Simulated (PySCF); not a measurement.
# C10H13B at 2 levels of theory: results, times and hardware

C10H13B (SMILES C=CC1=C(CC)C=CC=CB1) has 24 atoms, and is taken here as neutral and with spin multiplicity 1. An NMR calculation at the PBE0/pcSseg-1 level (252 basis functions) finished in 38 s in PySCF, on 2 threads of an Intel Xeon Platinum 8488C (Sapphire Rapids). Every run below took under a minute.

Neighbour distances: C–C 1.34 to 1.53 Å, B–C 1.52 to 1.54 Å, C–H 1.09 to 1.10 Å, B–H 1.21 Å. NMR calculations, run with PySCF 2.14.0 (with in-house routines). Settings: pcSseg-1 (252 functions); density fitting. Each run used 2 threads of an Intel Xeon Platinum 8488C (Sapphire Rapids).

| Method | Mean C shielding (ppm) | Mean H shielding (ppm) | HOMO–LUMO gap (eV) | Wall time | Notes |
| --- | --- | --- | --- | --- | --- |
| KT2 | 64.6 | 26.19 | 2.81 | 43 s |  |
| PBE0 | 57.2 | 26.13 | 4.38 | 38 s | also field gradients and a triplet excitation |

No cost ratio is given, since the runs differ in settings.

Times are wall-clock times, each measured once on a shared host, where other jobs can slow it. Results belong to these settings; their convergence is not shown here.
